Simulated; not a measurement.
# The cost of calculations on Mg5S4I2

Mg5S4I2 has 11 atoms, and is taken here with a charge of +1 and with spin multiplicity 2. A run at the PBE0-D4/def2-SVP level (214 basis functions) took 52 s, on 4 threads of an Arm Neoverse V1.

Neighbour distances: Mg–I 2.58 to 2.92 Å, Mg–S 2.30 to 2.63 Å, Mg–Mg 2.87 to 3.51 Å. Single points, computed with an electronic-structure code. Settings: def2-SVP (214 functions); unrestricted; no search from other starts; core potential. Each run used 4 threads of an Arm Neoverse V1.
- PBE-D4 (started from an earlier run): 34 s; energy −3186.75877 hartree
- B97M-V (started from an earlier run): 2.3 min; energy −3187.40398 hartree
- PBE0-D4: 52 s; energy −3187.03166 hartree

No ratio to PBE-D4 is drawn for B97M-V or PBE0-D4, because of different settings or a start from an earlier run.

The PBE0-D4 run was launched with `dft run in.yaml --threads 4 --pin off --events-out ev --progress --plain --max-ram 6963MiB`.

Each time is the wall time of a single run on a host shared with other jobs, which makes it rough. The times of the program are those of a development build of December 2026. Results belong to these settings; their convergence is not shown here.
